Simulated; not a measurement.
# C14H6F24: results and run times by method

C14H6F24 (SMILES CC(F)(F)C(F)(F)C(F)(F)C(F)(F)C(F)(F)C(F)(F)C(F)(F)C(F)(F)C(F)(F)C(F)(F)C(F)(F)C(C)(F)F) has 44 atoms, and is taken here as neutral and with spin multiplicity 3, which need not be its ground state. A run at the PBE0-D4/def2-SVP level (562 basis functions) took 13 s, on one NVIDIA H100 GPU and 2 threads of an AMD EPYC 7R13 (Zen 3).

Neighbour distances: C–F 1.35 to 1.37 Å, C–C 1.51 to 1.58 Å, C–H 1.10 to 1.11 Å. Single points, run with an electronic-structure code. Settings: unrestricted; no search from other starts. Each run used one NVIDIA H100 GPU and 2 threads of an AMD EPYC 7R13 (Zen 3).

| Method | Basis | Energy (hartree) | Dipole (D) | Wall time | Notes |
| --- | --- | --- | --- | --- | --- |
| PBE-D4 | def2-SVP (562 functions) | −2928.01577 | – | 8.5 s | density fitting; started from an earlier run |
| PBE0-D4 | def2-SVP (562 functions) | −2927.96186 | – | 13 s | density fitting |
| revPBE0 | STO-3G (196 functions) | −2890.76262 | 0.74 | 19 s | also forces |

No ratio to PBE-D4/def2-SVP is drawn for PBE0-D4/def2-SVP or revPBE0/STO-3G, since the runs differ in settings.

The PBE0-D4/def2-SVP run was launched with `dft run in.yaml --threads 2 --pin off --events-out ev --progress --plain --max-ram 32768MiB --backend cuda --devices 0, --max-vram 18GiB`.

Each time is the wall time of a single run on a shared host, where other jobs can slow it. Other jobs may have used the GPU too. The program was a development build of December 2026, and later builds may differ in speed. The results hold for the settings shown, and need not be converged.
